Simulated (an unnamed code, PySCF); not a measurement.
# The cost of calculations on C3H6B2

C3H6B2 (SMILES BBC1=CC1) has 11 atoms, and is taken here as neutral and with spin multiplicity 1. A run at the r²SCAN/pcseg-3 level (498 basis functions) needed 2.4 s in the unnamed code, on 4 threads of an AMD EPYC 9R45 (Zen 5).

Neighbour distances include: C–C 1.31 to 1.54 Å, B–C 1.50 Å, B–B 1.63 Å, C–H 1.06 to 1.09 Å. NMR calculation with field gradients, computed with PySCF 2.14.0 (with in-house routines). Settings: pcSseg-1 (115 functions); density fitting; PBE0. Result: mean C shielding 95.7 ppm, mean H shielding 24.89 ppm, HOMO–LUMO gap 5.13 eV.

Neighbour distances include: C–C 1.31 to 1.54 Å, B–C 1.50 Å, B–B 1.63 Å, C–H 1.06 to 1.09 Å. Single point, computed with the unnamed code. Settings: pcseg-3 (498 functions). r²SCAN took 2.4 s on 4 threads of an AMD EPYC 9R45 (Zen 5). Result: energy −167.44056 hartree, HOMO–LUMO gap 3.55 eV.

The r²SCAN/pcseg-3 run was launched with `dft run input.yaml --threads 4 --pin off --max-ram 10800MiB --backend cpu --events-out ev --progress --plain --runs-dir out`.

Each time is the wall time of a single run on a shared host, where other jobs can slow it. The times of the unnamed code are those of a development build of December 2026. Unless noted, its times include a search for a lower state from other starts. The results hold for the settings shown, and need not be converged.
